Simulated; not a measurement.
# How long does MP2 take for Hf4Si4?

Hf4Si4 has 8 atoms, and is taken here as neutral and with spin multiplicity 1. A run at the MP2/def2-TZVP level (308 basis functions) finished in 59 s, on 4 threads of an Arm Neoverse V1, building on an earlier run.

Neighbour distances: Hf–Hf 2.86 to 3.10 Å, Hf–Si 2.58 to 3.25 Å, Si–Si 2.36 to 2.38 Å. Single points, run with an electronic-structure code. Settings: def2-TZVP (308 functions); no search from other starts; core potential; started from an earlier run. Hardware for each run: 4 threads of an Arm Neoverse V1.

| Method | Energy (hartree) | Correlation energy (hartree) | HOMO–LUMO gap (eV) | Dipole (D) | Wall time | Notes |
| --- | --- | --- | --- | --- | --- | --- |
| PBE-D4 | −1349.55970 | – | 0.48 | – | 12 s |  |
| r²SCAN-D4 | −1349.97069 | – | 0.58 | 6.88 | 34 s | also forces |
| PBE0-D4 | −1349.46580 | – | 1.62 | – | 30 s |  |
| r²SCAN0-D4 | −1349.74603 | – | 1.69 | – | 40 s |  |
| B2PLYP | −1349.07835 | – | – | – | 39 s | 20 frozen orbitals |
| MP2 | −1347.22961 | −1.90398 | – | – | 59 s | 20 frozen orbitals |

No ratio to PBE-D4 is drawn for the higher levels, because of different settings or a start from an earlier run.

The MP2 run was launched with `dft run in.yaml --threads 4 --pin off --events-out ev --progress --plain --max-ram 6963MiB`.

Times are wall-clock times, each measured once on a shared host, where other jobs can slow it. The times of the program are those of a development build of December 2026. Results belong to these settings; their convergence is not shown here.
